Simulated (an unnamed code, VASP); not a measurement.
# Rh20 at 2 levels of theory: results, times and hardware

The system is a slab of composition Rh20. A run at the r²SCAN+rVV10 level (20 atoms, 9×9×1 k mesh) finished in 21 s in the unnamed code, on one NVIDIA H100 GPU and 2 threads of an AMD EPYC 7R13 (Zen 3).

Cell: 20 atoms, edges of 5.495, 5.495 and 28.767 Å, angles of 90°, 90° and 120°. Single point with forces, computed with the unnamed code. Settings: plane waves to 500 eV with PAW (an earlier set); a 9×9×1 k mesh; no spin polarisation. r²SCAN+rVV10 took 21 s on one NVIDIA H100 GPU and 2 threads of an AMD EPYC 7R13 (Zen 3). Result: no gap, largest force 0.497 eV/Å.

Another structure of this composition, at the start: 20 atoms, edges of 3.867, 10.231 and 38.072 Å, angles of 90°, 90° and 100.9°. Relaxation of the atoms, computed with VASP 6.6.1. Settings: plane waves to 520 eV with PAW (Rh_pv); a 9×4×1 k mesh; no spin polarisation; PBE, with 4 MPI ranks on an Intel Xeon 6975P-C (Granite Rapids). Result: no gap.

Times are wall-clock times, each measured once on a shared host, where other jobs can slow it. Other jobs may have used the GPU too. The times of the unnamed code are those of a development build of December 2026. The results hold for the settings shown, and need not be converged.
